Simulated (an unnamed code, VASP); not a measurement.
# Y2HgSe4: PBEsol and r²SCAN

The system is a crystal of composition Y2HgSe4. A relaxation of cell and atoms at the r²SCAN+rVV10 level (7 atoms, 4×4×6 k mesh) needed 95 s in the unnamed code, on 4 threads of an Intel Xeon 6975P-C (Granite Rapids).

Starting cell: 7 atoms, space group P-42m, edges of 6.737, 6.737 and 3.960 Å, angles of 90°, 25.67 Å³ per atom. Relaxation of cell and atoms, run with the unnamed code. Settings: plane waves to 500 eV with PAW; a 4×4×6 k mesh; no spin polarisation. r²SCAN+rVV10 took 95 s on 4 threads of an Intel Xeon 6975P-C (Granite Rapids). Result: relaxed volume 26.71 Å³/atom, gap 0.96 eV.

The cell is the same as at the start above. Single point with forces and stress, computed with VASP 6.6.1. Settings: plane waves to 520 eV with PAW (Hg, Se, Y_sv); a 4×4×4 k mesh; no spin polarisation; PBEsol with 1 MPI rank on an Intel Xeon. Result: gap 0.43 eV, pressure 0.1 GPa, largest force 0.030 eV/Å.

The r²SCAN+rVV10 run was launched with `dft run input.yaml --threads 4 --pin off --max-ram 4608MiB --backend cpu --events-out ev --progress --plain --runs-dir out`.

Times are wall-clock times, each measured once on a host shared with other jobs, which makes it rough. The unnamed code was a development build of December 2026, and later builds may differ in speed. Gaps are read on the k mesh, which can miss the band edges. The results hold for the settings shown, and need not be converged.
